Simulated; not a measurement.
Timings for Al4BiN3: PBE and r²SCAN

The system is a crystal of composition Al4BiN3. A run at the r²SCAN level (8 atoms, 8×4×6 k mesh) needed 19 s, on 2 threads of an AMD EPYC 7R13 (Zen 3). Every run below took under five minutes.

Cell: 8 atoms, space group Pmm2, edges of 3.134, 7.288 and 4.847 Å, angles of 90°, 13.84 Å³ per atom. Single points with forces, stress and bands on a path, computed with an electronic-structure code. Settings: an 8×4×6 k mesh; no spin polarisation. Hardware for each run: 2 threads of an AMD EPYC 7R13 (Zen 3).

Method  Basis        Gap (eV)  Pressure (GPa)  Largest force (eV/Å)  Wall time  Notes
PBE     PAW, 420 eV  none      3.3             0.173                 14 s
r²SCAN  PAW, 500 eV  none      0.0             0.004                 19 s       also fields on a grid

No cost ratio is given, since the runs differ in settings.

Starting cell: 8 atoms, space group Pmm2, edges of 3.161, 7.361 and 4.878 Å, angles of 90°, 14.19 Å³ per atom. Relaxation of cell and atoms, run with an electronic-structure code. Settings: plane waves to 500 eV with PAW; an 8×4×6 k mesh; no spin polarisation. r²SCAN took 66 s on 2 threads of an AMD EPYC 7R13 (Zen 3). Result: relaxed volume 13.84 Å³/atom, no gap.

The r²SCAN (single point) run was launched with:
    dft run input.yaml --threads 2 --pin off --max-ram 29491MiB --backend cpu --events-out ev --progress --plain --runs-dir out

Times are wall-clock times, each measured once on a host shared with other jobs, which makes it rough. The program was a development build of December 2026, and later builds may differ in speed. The results hold for the settings shown, and need not be converged.
